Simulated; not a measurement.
# How long does CCSD(T) take for C3H3FN2S?

C3H3FN2S (SMILES Nc1cnc(F)s1) has 10 atoms, and is taken here as neutral and with spin multiplicity 1. A run at the CCSD(T)/def2-SVP level (117 basis functions) needed 16 s, on 2 threads of an Intel Xeon at 2.7 GHz. Every run below took under a minute.

Neighbour distances include: C–S 1.76 Å, C–F 1.32 Å, C–N 1.28 to 1.38 Å, C–C 1.38 Å. Single points, computed with an electronic-structure code. Hardware for each run: 2 threads of an Intel Xeon at 2.7 GHz.
- MP2 (def2-TZVPP, 270 functions; 11 frozen orbitals): 9.6 s; energy −722.61903 hartree, correlation energy −1.29431 hartree
- CCSD(T) (def2-SVP, 117 functions; 11 frozen orbitals): 16 s; energy −721.89984 hartree, correlation energy −1.09972 hartree

No ratio is drawn from the two times, since the runs differ in settings.

Another geometry was used too. Neighbour distances include: C–S 1.75 to 1.76 Å, C–F 1.32 Å, C–N 1.27 to 1.37 Å, C–C 1.37 Å. Single point, computed with an electronic-structure code. Settings: def2-SVP (117 functions); no search from other starts. r²SCAN-D4 took 1.8 s on 2 threads of an Intel Xeon at 2.7 GHz. Result: energy −723.08183 hartree.

The CCSD(T)/def2-SVP run was launched with `dft run input.yaml --threads 2 --pin off --max-ram 4350MiB --events-out events.jsonl --progress --plain --runs-dir runs`.

Times are wall-clock times, each measured once on a shared host, where other jobs can slow it. The times of the program are those of a development build of December 2026. Unless noted, its times include a search for a lower state from other starts. The results hold for the settings shown, and need not be converged.
